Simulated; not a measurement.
# What PBE and CCSD(T) cost for C2H10N2Si

C2H10N2Si (SMILES CN[SiH](C)N) has 15 atoms, and is taken here as neutral and with spin multiplicity 1. A run at the CCSD(T)/def2-TZVPP level (306 basis functions) took 14 min, on 4 threads of an Arm Neoverse V2.

Neighbour distances include: Si–N 1.71 to 1.72 Å, Si–C 1.87 Å, C–N 1.45 Å, Si–H 1.50 Å. Single points, run with an electronic-structure code. Each one ran with 4 threads of an Arm Neoverse V2.

| Method | Basis | Energy (hartree) | Correlation energy (hartree) | HOMO–LUMO gap (eV) | Dipole (D) | Wall time | Notes |
| --- | --- | --- | --- | --- | --- | --- | --- |
| PBE-D4 | def2-TZVPP (306 functions) | −480.98629 | – | 5.33 | 0.49 | 3.0 s | also forces |
| r²SCAN-D4 | def2-TZVPP (306 functions) | −481.24636 | – | 6.33 | 0.48 | 5.5 s | also forces |
| B3LYP-D4 | def2-TZVPP (306 functions) | −481.43326 | – | 6.94 | 0.44 | 6.0 s | also forces |
| PBE0-D4 | def2-TZVPP (306 functions) | −481.04094 | – | 7.50 | – | 3.7 s |  |
| ωB97X-V | def2-TZVPP (306 functions) | −481.28177 | – | 11.75 | – | 9.0 s |  |
| B2PLYP | def2-TZVPP (306 functions) | −481.09649 | – | – | – | 6.5 s | 9 frozen orbitals |
| MP2 | def2-QZVPP (598 functions) | −480.54108 | −0.97279 | – | – | 29 s | 9 frozen orbitals |
| CCSD(T) | def2-TZVPP (306 functions) | −480.54794 | −0.99874 | – | – | 14 min | 9 frozen orbitals |

At the same numerical settings on the same kind of machine, r²SCAN-D4/def2-TZVPP took about 1.8 times as long as PBE-D4/def2-TZVPP, and B3LYP-D4/def2-TZVPP about 2.0 times. No ratio to PBE-D4/def2-TZVPP is drawn for the other higher levels, since the runs differ in settings.

The CCSD(T)/def2-TZVPP run was launched with `dft run in.yaml --threads 4 --pin off --events-out ev --progress --plain --max-ram 10444MiB`.

Times are wall-clock times, each measured once on a shared host, where other jobs can slow it. The program was a development build of December 2026, and later builds may differ in speed. Unless noted, its times include a search for a lower state from other starts. Results belong to these settings; their convergence is not shown here.
